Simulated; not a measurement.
# NaRhCd2 at 2 levels of theory: results, times and hardware

The system is a crystal of composition NaRhCd2. A relaxation of cell and atoms at the r²SCAN level (4 atoms, 12×12×12 k mesh) needed 96 s, on 1 thread of an Arm Neoverse V1. Every run below took under five minutes.

Starting cell: 4 atoms, space group Fm-3m, edges of 4.697 Å, angles of 60°, 18.32 Å³ per atom. Relaxations of cell and atoms, run with an electronic-structure code. Settings: a 12×12×12 k mesh; no spin polarisation. Each one ran with 1 thread of an Arm Neoverse V1.
- PBE-D3(BJ) (plane waves to 420 eV with PAW): 50 s; relaxed volume 17.98 Å³/atom, no gap
- r²SCAN (plane waves to 500 eV with PAW): 96 s; relaxed volume 18.24 Å³/atom, no gap

No cost ratio is given, since the runs differ in settings.

The r²SCAN run was launched with `dft run input.yaml --threads 1 --pin off --max-ram 2560MiB --backend cpu --events-out ev --progress --plain --runs-dir out`.

Times are wall-clock times, each measured once on a host shared with other jobs, which makes it rough. The program was a development build of December 2026, and later builds may differ in speed. Results belong to these settings; their convergence is not shown here.
